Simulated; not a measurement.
The cost of calculations on AlN2H4

AlN2H4 (SMILES [NH]1[NH][AlH2-]1) has 7 atoms, and is taken here with a charge of −1 and with spin multiplicity 1. A run at the CCSD(T)/def2-SVPD level (96 basis functions) needed 9.6 s, on 1 thread of an Intel Xeon Platinum 8259CL (Cascade Lake). Every run below took under ten seconds.

Neighbour distances: Al–N 1.89 Å, N–N 1.59 Å, Al–H 1.63 Å, N–H 1.03 Å. Single points, computed with an electronic-structure code. Hardware for each run: 1 thread of an Intel Xeon Platinum 8259CL (Cascade Lake).

Method   Basis                        Energy (hartree)  Correlation energy (hartree)  HOMO–LUMO gap (eV)  Wall time  Notes
PBE0     def2-TZVPD (153 functions)   −354.14045        –                             4.66                4.8 s      also forces
MP2      def2-TZVPPD (190 functions)  −353.69815        −0.54159                      –                   6.3 s      7 frozen orbitals
CCSD(T)  def2-SVPD (96 functions)     −353.45024        −0.50591                      –                   9.6 s      7 frozen orbitals

No ratio to PBE0/def2-TZVPD is drawn for MP2/def2-TZVPPD or CCSD(T)/def2-SVPD, since the runs differ in settings.

Another geometry was used too. Neighbour distances: Al–N 1.81 Å, N–N 1.55 Å, Al–H 1.59 Å, N–H 1.02 Å. Single point, computed with an electronic-structure code. Settings: def2-SVPD (96 functions); no search from other starts. r²SCAN-D4 took 2.0 s on 1 thread of an Intel Xeon Platinum 8259CL (Cascade Lake). Result: energy −354.08142 hartree.

The CCSD(T)/def2-SVPD run was launched with:
    dft run input.yaml --threads 1 --pin off --max-ram 2610MiB --events-out events.jsonl --progress --plain --runs-dir runs

Times are wall-clock times, each measured once on a host shared with other jobs, which makes it rough. The times of the program are those of a development build of December 2026. Unless noted, its times include a search for a lower state from other starts. The results hold for the settings shown, and need not be converged.
